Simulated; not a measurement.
# The cost of calculations on In5Sb4Cl3

In5Sb4Cl3 has 12 atoms, and is taken here as neutral and with spin multiplicity 3, which need not be its ground state. A run at the PBE0-D4/def2-TZVP level (561 basis functions) finished in 27 s, on one NVIDIA H100 GPU and 2 threads of an AMD EPYC 7R13 (Zen 3). Every run below took under a minute.

Neighbour distances: In–Sb 2.72 to 2.84 Å, In–In 3.38 to 3.43 Å, In–Cl 2.63 to 2.77 Å. Single points, run with an electronic-structure code. Settings: def2-TZVP (561 functions); unrestricted; no search from other starts; density fitting; core potential. Each run used one NVIDIA H100 GPU and 2 threads of an AMD EPYC 7R13 (Zen 3).
- PBE-D4 (started from an earlier run): 14 s; energy −3292.33624 hartree
- PBE0-D4: 27 s; energy −3292.45531 hartree

No cost ratio is given, since the runs differ in settings.

The PBE0-D4 run was launched with `dft run in.yaml --threads 2 --pin off --events-out ev --progress --plain --max-ram 32768MiB --backend cuda --devices 0, --max-vram 18GiB`.

Each time is the wall time of a single run on a host shared with other jobs, which makes it rough. Other jobs may have used the GPU too. The times of the program are those of a development build of December 2026. Results belong to these settings; their convergence is not shown here.
